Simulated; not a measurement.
# The cost of calculations on CuS

The system is a crystal of composition CuS. A run at the r²SCAN+U level (4 atoms, 5×5×4 k mesh) needed 22 s, on 2 threads of an Arm Neoverse V1. Every run below took under a minute.

Cell: 4 atoms, space group P4/nmm, edges of 3.846, 3.846 and 5.632 Å, angles of 90°, 20.83 Å³ per atom. Single points with forces and stress, computed with an electronic-structure code. Settings: a 5×5×4 k mesh; spin-polarised.

| Method | Basis | Gap (eV) | Pressure (GPa) | Largest force (eV/Å) | Net moment (μB) | Wall time | Hardware | Notes |
| --- | --- | --- | --- | --- | --- | --- | --- | --- |
| LDA+U | PAW, 420 eV | none | −13.4 | 1.760 | 0.00 | 1.9 s | 2 threads, Intel Xeon Platinum 8488C (Sapphire Rapids) | U = 4 eV on Cu; total moment held; also populations |
| PBEsol | PAW, 420 eV | none | −11.9 | 1.869 | 0.00 | 5.8 s | 2 threads, Arm Neoverse V1 |  |
| r²SCAN+U | PAW, 500 eV | none | −8.9 | 1.255 | 0.22 | 22 s | 2 threads, Arm Neoverse V1 | U = 7 eV on Cu |

No ratio to LDA+U is drawn for r²SCAN+U, since the runs differ in hardware and settings. The forces show that the atoms are well away from equilibrium.

The r²SCAN+U run was launched with `dft run input.yaml --threads 2 --pin off --max-ram 5632MiB --backend cpu --events-out ev --progress --plain --runs-dir out`.

Each time is the wall time of a single run on a host shared with other jobs, which makes it rough. The program was a development build of December 2026, and later builds may differ in speed. With spin, its times can include a search for a lower state. Some runs may not have reached the lowest state. Results belong to these settings; their convergence is not shown here.
